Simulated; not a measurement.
# Ga2Al2As4: results and run times by method

Ga2Al2As4 has 8 atoms, and is taken here as neutral and with spin multiplicity 3, which need not be its ground state. A run at the PBE0-D4/def2-SVP level (228 basis functions) finished in 99 s, on 4 threads of an Intel Xeon at 2.5 GHz. Every run below took under five minutes.

Neighbour distances include: As–As 2.59 to 2.60 Å, Ga–As 2.66 to 2.94 Å, Al–As 2.32 to 2.77 Å, Ga–Al 2.81 Å. Single points, run with an electronic-structure code. Settings: def2-SVP (228 functions); unrestricted; no search from other starts. Each run used 4 threads of an Intel Xeon at 2.5 GHz.
- PBE-D4 (started from an earlier run): 35 s; energy −13274.33470 hartree
- r²SCAN-D4 (started from an earlier run): 2.7 min; energy −13276.40468 hartree
- PBE0-D4: 99 s; energy −13274.68330 hartree

No ratio to PBE-D4 is drawn for r²SCAN-D4 or PBE0-D4, because of different settings or a start from an earlier run.

The PBE0-D4 run was launched with `dft run in.yaml --threads 4 --pin off --events-out ev --progress --plain --max-ram 6963MiB`.

Each time is the wall time of a single run on a shared host, where other jobs can slow it. The times of the program are those of a development build of December 2026. Results belong to these settings; their convergence is not shown here.
